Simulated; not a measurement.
# How long does r²SCAN take for InSnSi2H3?

InSnSi2H3 has 7 atoms, and is taken here with a charge of +1 and with spin multiplicity 2. A run at the r²SCAN-D4/def2-SVP level (103 basis functions) finished in 6.0 s, on 2 threads of an Intel Xeon Platinum 8259CL (Cascade Lake). Every run below took under a minute.

Neighbour distances: Sn–Si 2.56 to 2.65 Å, In–Si 3.13 Å, Si–H 1.46 to 1.54 Å. Single points, computed with an electronic-structure code. Settings: unrestricted. Each one ran with 2 threads of an Intel Xeon Platinum 8259CL (Cascade Lake).

| Method | Basis | Energy (hartree) | Wall time | Notes |
| --- | --- | --- | --- | --- |
| r²SCAN-D4 | def2-SVP (103 functions) | −984.86103 | 6.0 s | no search from other starts; core potential |
| HF | STO-3G (75 functions) | −12218.90929 | 19 s |  |

No ratio is drawn from the two times, since the runs differ in settings. ⟨S²⟩ of the unrestricted determinant reaches 1.22, against 0.75 for a pure spin state.

The r²SCAN-D4/def2-SVP run was launched with `dft run input.yaml --threads 2 --pin off --max-ram 4350MiB --events-out events.jsonl --progress --plain --runs-dir runs`.

Times are wall-clock times, each measured once on a shared host, where other jobs can slow it. The program was a development build of December 2026, and later builds may differ in speed. Unless noted, its times include a search for a lower state from other starts. Results belong to these settings; their convergence is not shown here.
